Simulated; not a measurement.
# C4H6ClNSi: results and run times by method

C4H6ClNSi (SMILES [SiH3]n1cccc1Cl) has 13 atoms, and is taken here as neutral and with spin multiplicity 3, which need not be its ground state. A run at the PBE0/def2-SVPD level (199 basis functions) needed 42 s, on 2 threads of an Arm Neoverse V2. Every run below took under a minute.

Neighbour distances include: C–Cl 1.72 Å, Si–N 1.78 Å, C–N 1.37 to 1.38 Å, C–C 1.37 to 1.42 Å. Single point, run with an electronic-structure code. Settings: def2-SVPD (199 functions); unrestricted. PBE0 took 42 s on 2 threads of an Arm Neoverse V2. Result: energy −959.44165 hartree.

Another geometry was used too. Neighbour distances include: C–Cl 1.71 Å, Si–N 1.76 Å, C–N 1.36 to 1.37 Å, C–C 1.36 to 1.42 Å. Single point, run with an electronic-structure code. Settings: def2-SVP (136 functions); unrestricted; no search from other starts. r²SCAN-D4 took 11 s on 2 threads of an Arm Neoverse V2. Result: energy −959.76089 hartree.

The PBE0/def2-SVPD run was launched with `dft run input.yaml --threads 2 --pin off --max-ram 5220MiB --events-out events.jsonl --progress --plain --runs-dir runs`.

Each time is the wall time of a single run on a host shared with other jobs, which makes it rough. The times of the program are those of a development build of December 2026. Unless noted, its times include a search for a lower state from other starts. The results hold for the settings shown, and need not be converged.
